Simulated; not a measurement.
What PBE and PBE0 cost for C9H7CuF6O2

C9H7CuF6O2 has 25 atoms, and is taken here as neutral and with spin multiplicity 3, which need not be its ground state. A run at the PBE0-D4/def2-TZVP level (614 basis functions) took 6.5 s, on one NVIDIA H100 GPU and 2 threads of an AMD EPYC 7R13 (Zen 3). Every run below took under ten seconds.

Neighbour distances include: Cu–O 1.96 Å, Cu–C 1.97 Å, C–F 1.35 Å, C–O 1.27 Å. Single points, computed with an electronic-structure code. Settings: def2-TZVP (614 functions); unrestricted; no search from other starts; density fitting. Each run used one NVIDIA H100 GPU and 2 threads of an AMD EPYC 7R13 (Zen 3).

Method     Energy (hartree)  Wall time  Notes
PBE-D4     −2736.24662       5.5 s      started from an earlier run
r²SCAN-D4  −2737.10423       5.5 s      started from an earlier run
PBE0-D4    −2736.23339       6.5 s

No ratio to PBE-D4 is drawn for r²SCAN-D4 or PBE0-D4, because of different settings or a start from an earlier run.

The PBE0-D4 run was launched with:
    dft run in.yaml --threads 2 --pin off --events-out ev --progress --plain --max-ram 31744MiB --backend cuda --devices 0, --max-vram 18GiB

Times are wall-clock times, each measured once on a host shared with other jobs, which makes it rough. Other jobs may have used the GPU too. The times of the program are those of a development build of December 2026. Results belong to these settings; their convergence is not shown here.
